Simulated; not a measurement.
CH6GeOSn at 11 levels of theory: results, times and hardware

CH6GeOSn (SMILES [SnH3][GeH]1[CH2][O]1) has 10 atoms, and is taken here as neutral and with spin multiplicity 1. A run at the CCSD(T)/def2-TZVPP level (244 basis functions) took 3.8 min, on 4 threads of an Arm Neoverse V2. Every run below took under five minutes.

Neighbour distances include: Sn–Ge 2.58 Å, Ge–O 1.85 Å, Ge–C 1.91 Å, C–O 1.41 Å. Single points, run with an electronic-structure code. Settings: core potential. Hardware for each run: 4 threads of an Arm Neoverse V2.

Method        Basis                       Energy (hartree)  Correlation energy (hartree)  HOMO–LUMO gap (eV)  Dipole (D)  Wall time  Notes
LDA           def2-TZVPP (244 functions)  −2403.81114       –                             4.02                –           1.2 s
revPBE-D4     def2-TZVPP (244 functions)  −2408.11177       –                             4.06                –           1.9 s
B97M-V        def2-TZVPP (244 functions)  −2407.83405       –                             4.37                –           10 s
r²SCAN-D4     def2-TZVPP (244 functions)  −2408.25186       –                             4.40                2.03        4.7 s      also forces
CAM-B3LYP-D4  def2-TZVPP (244 functions)  −2408.29756       –                             8.10                –           3.6 s
HSE06-D4      def2-TZVPP (244 functions)  −2407.85014       –                             5.13                –           3.2 s
PBE0-D4       def2-TZVPP (244 functions)  −2407.85770       –                             5.89                –           3.0 s
B2PLYP        def2-TZVPP (244 functions)  −2407.56946       –                             –                   –           6.0 s      15 frozen orbitals
MP2           def2-QZVPP (465 functions)  −2406.48120       −1.50805                      –                   –           20 s       15 frozen orbitals
RPA@PBE       def2-TZVPP (244 functions)  −2406.39491       −1.54642                      –                   –           6.0 s      15 frozen orbitals
CCSD(T)       def2-TZVPP (244 functions)  −2405.98214       −1.05830                      –                   –           3.8 min    15 frozen orbitals

On like hardware and at like settings, B2PLYP/def2-TZVPP took about 5.0 times as long as LDA/def2-TZVPP, RPA@PBE/def2-TZVPP about 5.0 times and CCSD(T)/def2-TZVPP about 190 times. No ratio to LDA/def2-TZVPP is drawn for r²SCAN-D4/def2-TZVPP or MP2/def2-QZVPP, since the runs differ in settings.

The CCSD(T)/def2-TZVPP run was launched with:
    dft run in.yaml --threads 4 --pin off --events-out ev --progress --plain --max-ram 10444MiB

Each time is the wall time of a single run on a shared host, where other jobs can slow it. The times of the program are those of a development build of December 2026. Unless noted, its times include a search for a lower state from other starts. Results belong to these settings; their convergence is not shown here.
